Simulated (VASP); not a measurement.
# Timings for LaS: LDA, HSE06 and more

The system is a crystal of composition LaS. A run at the HSE06 level (2 atoms, 8×8×8 k mesh) needed 73 min in VASP, with 1 MPI rank on an Intel Xeon (Emerald Rapids).

Starting cell: 2 atoms, space group Pm-3m, edges of 3.532 Å, angles of 90°, 22.02 Å³ per atom. Relaxations of cell and atoms, run with VASP 6.6.1. Settings: a 12×12×12 k mesh; no spin polarisation.
- LDA (plane waves to 500 eV with PAW (La, S)): 72 s with 1 MPI rank on an Intel Xeon Platinum 8481C (Sapphire Rapids); relaxed volume 21.29 Å³/atom, no gap
- PBEsol (plane waves to 500 eV with PAW (La, S)): 1.7 min with 1 MPI rank on an Intel Xeon Platinum 8481C (Sapphire Rapids); relaxed volume 21.77 Å³/atom, no gap
- r²SCAN (plane waves to 550 eV with PAW (La, S)): 8.3 min with 1 MPI rank on an AMD EPYC (Zen 5); relaxed volume 22.92 Å³/atom, no gap

No ratio to LDA is drawn for r²SCAN, since the runs differ in hardware and settings. The time of r²SCAN includes a first relaxation with PBE, which took 79 s.

Another cell: 2 atoms, space group Pm-3m, edges of 3.384 Å, angles of 90°, 19.37 Å³ per atom. Single point, computed with VASP 6.6.1. Settings: plane waves to 400 eV with PAW (La, S); an 8×8×8 k mesh; no spin polarisation. HSE06 took 73 min with 1 MPI rank on an Intel Xeon (Emerald Rapids). Result: no gap, pressure 17.7 GPa.

The time of HSE06 includes a first step with PBE, which took 6.8 s.

Each step of the HSE06 run was launched with `mpirun -np 1 vasp_std > vasp.out`.

Each time is the wall time of a single run on a host shared with other jobs, which makes it rough. The results hold for the settings shown, and need not be converged.
